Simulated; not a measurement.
# What r²SCAN and CCSD(T) cost for MgGeNH2Br

MgGeNH2Br has 6 atoms, and is taken here as neutral and with spin multiplicity 1. A run at the CCSD(T)/def2-SVP level (106 basis functions) took 12 s, on 2 threads of an Arm Neoverse V2. Every run below took under a minute.

Neighbour distances include: Ge–Br 2.56 Å, Mg–Br 2.65 Å, Mg–Ge 3.16 Å, Ge–N 1.77 Å. Single points, computed with an electronic-structure code. Each one ran with 2 threads of an Arm Neoverse V2.
- PBE0 (def2-TZVPD, 201 functions; also forces): 8.7 s; energy −4906.58135 hartree, HOMO–LUMO gap 5.01 eV, dipole 3.24 D
- MP2 (def2-TZVPP, 187 functions; 20 frozen orbitals): 4.5 s; energy −4904.04792 hartree, correlation energy −0.92223 hartree
- CCSD(T) (def2-SVP, 106 functions; 20 frozen orbitals): 12 s; energy −4903.09379 hartree, correlation energy −0.68711 hartree

No ratio to PBE0/def2-TZVPD is drawn for MP2/def2-TZVPP or CCSD(T)/def2-SVP, since the runs differ in settings.

Another geometry was used too. Neighbour distances include: Ge–Br 2.60 Å, Mg–Br 2.52 Å, Mg–Ge 3.09 Å, Ge–N 1.73 Å. Single point, run with an electronic-structure code. Settings: def2-SVP (106 functions); no search from other starts. r²SCAN-D4 took 2.1 s on 2 threads of an Arm Neoverse V2. Result: energy −4906.52806 hartree.

The CCSD(T)/def2-SVP run was launched with `dft run input.yaml --threads 2 --pin off --max-ram 4350MiB --events-out events.jsonl --progress --plain --runs-dir runs`.

Each time is the wall time of a single run on a host shared with other jobs, which makes it rough. The program was a development build of December 2026, and later builds may differ in speed. Unless noted, its times include a search for a lower state from other starts. The results hold for the settings shown, and need not be converged.
